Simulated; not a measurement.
# What LDA and CCSD(T) cost for C8H8

C8H8 has 16 atoms, and is taken here with a charge of −1 and with spin multiplicity 2. A run at the CCSD(T)/def2-SVP level (152 basis functions) finished in 73 s, on one NVIDIA H100 GPU and 2 threads of an AMD EPYC 7R13 (Zen 3).

Neighbour distances: C–C 1.21 to 1.51 Å, C–H 1.08 to 1.09 Å. Single points, computed with an electronic-structure code.
- LDA (def2-TZVP, 296 functions; unrestricted): 19 s on one NVIDIA H100 GPU and 2 threads of an AMD EPYC 7R13 (Zen 3); energy −306.70743 hartree
- HSE06 (cc-pVDZ, 152 functions; restricted open-shell; also forces): 17 s on 2 threads of an AMD EPYC 7R13 (Zen 3); energy −309.07704 hartree

No ratio is drawn from the two times, since the runs differ in hardware and settings.

Another geometry was used too. Neighbour distances: C–C 1.51 to 1.89 Å. No bond of normal length joins its 9 pieces, which come within 1.35 Å. The geometry need not be a minimum. Single point, run with an electronic-structure code. Settings: def2-SVP (152 functions); unrestricted. CCSD(T) (8 frozen orbitals) took 73 s on one NVIDIA H100 GPU and 2 threads of an AMD EPYC 7R13 (Zen 3). Result: energy −307.70277 hartree, correlation energy −1.24815 hartree.

⟨S²⟩ of the unrestricted determinant reaches 3.48, against 0.75 for a pure spin state. The T1 diagnostic reaches 0.093, so coupled cluster is less dependable here than usual.

The CCSD(T)/def2-SVP run was launched with `dft run in.yaml --threads 2 --pin off --events-out ev --progress --plain --max-ram 32768MiB --backend cuda --devices 0, --max-vram 18GiB`.

Times are wall-clock times, each measured once on a host shared with other jobs, which makes it rough. Other jobs may have used the GPU too. The program was a development build of December 2026, and later builds may differ in speed. Unless noted, its times include a search for a lower state from other starts. Results belong to these settings; their convergence is not shown here.
